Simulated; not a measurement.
ZnHSBr: results and run times by method

ZnHSBr (SMILES [SH][Zn][Br]) has 4 atoms, and is taken here as neutral and with spin multiplicity 3, which need not be its ground state. A run at the CCSD(T)/def2-SVPD level (110 basis functions) finished in 6.7 min, on 1 thread of an Arm Neoverse V2. Every run below took under ten minutes.

Neighbour distances: Zn–Br 2.23 Å, Zn–S 2.16 Å, S–H 1.35 Å. Single points, run with an electronic-structure code. Settings: unrestricted. Each run used 1 thread of an Arm Neoverse V2.

Method   Basis                      Energy (hartree)  Correlation energy (hartree)  Wall time  Notes
SVWN5    def2-SVPD (110 functions)  −4743.79260       –                             17 s
HF       def2-SVPD (110 functions)  −4747.59662       –                             42 s
B3LYP    6-31G* (92 functions)      −4751.70715       –                             37 s
MP2      def2-SVPD (110 functions)  −4748.33328       −0.73666                      68 s       19 frozen orbitals
CCSD(T)  def2-SVPD (110 functions)  −4748.34985       −0.75323                      6.7 min    19 frozen orbitals

No ratio to SVWN5/def2-SVPD is drawn for B3LYP/6-31G*, MP2/def2-SVPD or CCSD(T)/def2-SVPD, because of different settings or searches for a lower state. MP2/def2-SVPD gives 98 % of the correlation energy of CCSD(T)/def2-SVPD.

The CCSD(T)/def2-SVPD run was launched with:
    dft run molecule.yaml --threads 1 --pin off --max-ram 2610MiB --events-out events.jsonl --progress --plain --runs-dir runs

Each time is the wall time of a single run on a shared host, where other jobs can slow it. The program was a development build of December 2026, and later builds may differ in speed. Unless noted, its times include a search for a lower state from other starts. Results belong to these settings; their convergence is not shown here.
